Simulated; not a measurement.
# Timings for CHCuO2: r²SCAN, CCSD(T) and more

CHCuO2 has 5 atoms, and is taken here as neutral and with spin multiplicity 1. A run at the CCSD(T)/def2-TZVP level (144 basis functions) took 1.9 min, on 1 thread of an Arm Neoverse V2. Every run below took under five minutes.

Neighbour distances: Cu–O 2.09 Å, Cu–C 2.36 Å, C–O 1.26 Å, C–H 1.11 Å. Single points, computed with an electronic-structure code. Hardware for each run: 1 thread of an Arm Neoverse V2.
- PBE0 (def2-TZVPD, 174 functions; also forces): 9.0 s; energy −1829.32923 hartree, HOMO–LUMO gap 4.22 eV, dipole 3.20 D
- CCSD(T) (def2-TZVP, 144 functions; 8 frozen orbitals): 1.9 min; energy −1828.45451 hartree, correlation energy −1.23429 hartree

No ratio is drawn from the two times, since the runs differ in settings.

Another geometry was used too. Neighbour distances: Cu–O 2.02 to 2.03 Å, Cu–C 2.32 Å, C–O 1.25 Å, C–H 1.09 Å. Single point, run with an electronic-structure code. Settings: def2-SVP (78 functions); no search from other starts. r²SCAN-D4 took 2.5 s on 1 thread of an Arm Neoverse V2. Result: energy −1829.19550 hartree.

The CCSD(T)/def2-TZVP run was launched with `dft run input.yaml --threads 1 --pin off --max-ram 2610MiB --events-out events.jsonl --progress --plain --runs-dir runs`.

Times are wall-clock times, each measured once on a host shared with other jobs, which makes it rough. The times of the program are those of a development build of December 2026. Unless noted, its times include a search for a lower state from other starts. The results hold for the settings shown, and need not be converged.
